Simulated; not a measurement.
# The cost of calculations on C6H5NO

C6H5NO (SMILES C#Cc1ccoc1N) has 13 atoms, and is taken here as neutral and with spin multiplicity 1. A run at the CCSD(T)/def2-SVP level (137 basis functions) took 2.0 min, on 2 threads of an AMD EPYC (Zen 3).

Neighbour distances include: C–O 1.34 to 1.38 Å, C–N 1.36 Å, C–C 1.22 to 1.45 Å, N–H 1.01 Å. Single points, run with an electronic-structure code. Each one ran with 2 threads of an AMD EPYC (Zen 3).
- MP2 (def2-TZVPP, 318 functions; 8 frozen orbitals): 49 s; energy −360.84041 hartree, correlation energy −1.36363 hartree
- CCSD(T) (def2-SVP, 137 functions; 8 frozen orbitals): 2.0 min; energy −360.26452 hartree, correlation energy −1.19634 hartree

No cost ratio is given, since the runs differ in settings.

Another geometry was used too. Neighbour distances include: C–O 1.34 to 1.36 Å, C–N 1.38 Å, C–C 1.20 to 1.43 Å, N–H 1.01 Å. Single point, run with an electronic-structure code. Settings: def2-SVP (137 functions); no search from other starts. r²SCAN-D4 took 4.2 s on 2 threads of an AMD EPYC (Zen 3). Result: energy −361.06471 hartree, HOMO–LUMO gap 4.34 eV.

The CCSD(T)/def2-SVP run was launched with `dft run input.yaml --threads 2 --pin off --max-ram 5220MiB --events-out events.jsonl --progress --plain --runs-dir runs`.

Each time is the wall time of a single run on a shared host, where other jobs can slow it. The program was a development build of December 2026, and later builds may differ in speed. Unless noted, its times include a search for a lower state from other starts. Results belong to these settings; their convergence is not shown here.
